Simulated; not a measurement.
SnPH5 at 11 levels of theory: results, times and hardware

SnPH5 has 7 atoms, and is taken here as neutral and with spin multiplicity 1. A run at the CCSD(T)/def2-TZVPP level (162 basis functions) finished in 16 s, on 4 threads of an Arm Neoverse V1.

Neighbour distances: Sn–P 2.51 Å, Sn–H 1.71 Å, P–H 1.42 Å. The geometry need not be a minimum. Single points, computed with an electronic-structure code. Settings: core potential. Hardware for each run: 4 threads of an Arm Neoverse V1.

Method     Basis                       Energy (hartree)  Correlation energy (hartree)  HOMO–LUMO gap (eV)  Wall time  Notes
BLYP-D4    def2-TZVPP (162 functions)  −558.58843        –                             –                   0.85 s
PBE-D4     def2-TZVPP (162 functions)  −558.47814        –                             –                   0.85 s
B97M-V     def2-TZVPP (162 functions)  −558.56817        –                             –                   4.3 s
r²SCAN-D4  def2-TZVPP (162 functions)  −558.69998        –                             –                   2.0 s
B3LYP-D4   def2-TZVPP (162 functions)  −558.75649        –                             –                   1.3 s
PBE0-D4    def2-TZVPP (162 functions)  −558.52358        –                             7.09                1.1 s
ωB97M-V    def2-TZVPP (162 functions)  −558.55795        –                             –                   4.0 s
B2PLYP     def2-TZVPP (162 functions)  −558.30501        –                             –                   2.0 s      9 frozen orbitals
MP2        def2-QZVPP (302 functions)  −557.72947        −0.72572                      –                   4.9 s      9 frozen orbitals
RPA@PBE    def2-TZVPP (162 functions)  −557.77822        −0.82398                      –                   2.0 s      9 frozen orbitals
CCSD(T)    def2-TZVPP (162 functions)  −557.54279        −0.55086                      –                   16 s       9 frozen orbitals

With matching settings and hardware, B2PLYP/def2-TZVPP took about 0.48 times as long as B97M-V/def2-TZVPP, RPA@PBE/def2-TZVPP about 0.48 times and CCSD(T)/def2-TZVPP about 3.6 times. A ratio under one can come from fewer iterations or a quieter host. No ratio to B97M-V/def2-TZVPP is drawn for MP2/def2-QZVPP, since the runs differ in settings.

The CCSD(T)/def2-TZVPP run was launched with:
    dft run in.yaml --threads 4 --pin off --events-out ev --progress --plain --max-ram 9574MiB

Times are wall-clock times, each measured once on a host shared with other jobs, which makes it rough. The program was a development build of December 2026, and later builds may differ in speed. Unless noted, its times include a search for a lower state from other starts. The results hold for the settings shown, and need not be converged.
